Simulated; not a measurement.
C4H7NOSi at 2 levels of theory: results, times and hardware

C4H7NOSi (SMILES NC1=CC=C(O)[SiH2]1) has 14 atoms, and is taken here as neutral and with spin multiplicity 1. A run at the r²SCAN-D4/def2-SVP level (137 basis functions) took 2.7 s, on 2 threads of an Intel Xeon at 2.7 GHz. Every run below took under ten seconds.

Neighbour distances include: Si–C 1.89 to 1.90 Å, C–O 1.37 Å, C–N 1.38 Å, C–C 1.34 to 1.45 Å. Single points, run with an electronic-structure code. Hardware for each run: 2 threads of an Intel Xeon at 2.7 GHz.

Method     Basis                     Energy (hartree)  HOMO–LUMO gap (eV)  Wall time  Notes
r²SCAN-D4  def2-SVP (137 functions)  −575.57010        2.63                2.7 s      no search from other starts
HF         STO-3G (46 functions)     −566.81767        –                   0.43 s

No cost ratio is given, since the runs differ in settings.

The r²SCAN-D4/def2-SVP run was launched with:
    dft run input.yaml --threads 2 --pin off --max-ram 5220MiB --events-out events.jsonl --progress --plain --runs-dir runs

Times are wall-clock times, each measured once on a shared host, where other jobs can slow it. The program was a development build of December 2026, and later builds may differ in speed. Unless noted, its times include a search for a lower state from other starts. Results belong to these settings; their convergence is not shown here.
